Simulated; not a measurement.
# The cost of calculations on FeSi12C12

The system is a supercell of composition FeSi12C12 with a charge of +2 per cell. A run at the r²SCAN level (25 atoms, 1×1×1 shifted k mesh) took 19 s, on 4 threads of an AMD EPYC 7R13 (Zen 3).

Starting cell: 25 atoms, edges of 6.162, 6.162 and 9.242 Å, angles of 60°, 9.92 Å³ per atom. Relaxation of the atoms, run with an electronic-structure code. Further output: populations. Settings: plane waves to 420 eV with PAW; a 1×1×1 shifted k mesh; spin-polarised; symmetry off. PBEsol took 12 s on one NVIDIA H100 GPU and 4 threads of an AMD EPYC 7R13 (Zen 3). Result: gap 1.52 eV.

Cell: 25 atoms, edges of 6.162, 6.162 and 9.242 Å, angles of 60°, 9.92 Å³ per atom. Its atoms' positions may differ from those above. Single point with forces, populations and analysis of states, computed with an electronic-structure code. Settings: plane waves to 500 eV with PAW; a 1×1×1 shifted k mesh; spin-polarised; symmetry off. r²SCAN took 19 s on 4 threads of an AMD EPYC 7R13 (Zen 3). Result: gap 2.07 eV, largest force 0.208 eV/Å.

The r²SCAN run was launched with `dft run in.yaml --threads 4 --pin off --max-ram 42750MiB --runs-dir r --events-out ev --progress --plain`.

Times are wall-clock times, each measured once on a shared host, where other jobs can slow it. Other jobs may have used the GPU too. The times of the program are those of a development build of December 2026. With spin, its times can include a search for a lower state. Gaps lie between the cell's highest filled and lowest empty level on the k mesh. The 1×1×1 mesh is coarse, and a denser one would cost more. Some runs may not have reached the lowest state. The results hold for the settings shown, and need not be converged.
